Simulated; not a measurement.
# How long does HSE06 take for Li32TeCl31?

The system is a supercell of composition Li32TeCl31 with a charge of −1 per cell. A relaxation of the atoms at the HSE06 level (64 atoms, 1×1×1 shifted k mesh) needed 13 s, on one NVIDIA GB200 GPU and 8 threads of an Arm Neoverse V2. Every run below took under a minute.

Starting cell: 64 atoms, edges of 10.133 Å, angles of 90°, 16.26 Å³ per atom. Relaxation of the atoms, run with an electronic-structure code. Further output: populations and analysis of states. Settings: plane waves to 420 eV with PAW; a 1×1×1 shifted k mesh; no spin polarisation; symmetry off. HSE06 took 13 s on one NVIDIA GB200 GPU and 8 threads of an Arm Neoverse V2. Result: gap 5.65 eV.

Starting cell: 64 atoms, edges of 10.133 Å, angles of 90°, 16.26 Å³ per atom. Its atoms' positions may differ from those above. Relaxation of the atoms, computed with an electronic-structure code. Further output: populations. Settings: plane waves to 420 eV with PAW; a 1×1×1 shifted k mesh; no spin polarisation; symmetry off. PBEsol took 2.9 s on one NVIDIA GB200 GPU and 8 threads of an Arm Neoverse V2. Result: gap 4.37 eV.

The HSE06 run was launched with `dft run in.yaml --threads 8 --pin off --max-ram 118750MiB --runs-dir r --events-out ev --progress --plain --backend cuda --devices 0, --max-vram 170GiB`.

Times are wall-clock times, each measured once on a shared host, where other jobs can slow it. Other jobs may have used the GPU too. The program was a development build of December 2026, and later builds may differ in speed. Gaps lie between the cell's highest filled and lowest empty level on the k mesh. The results hold for the settings shown, and need not be converged.
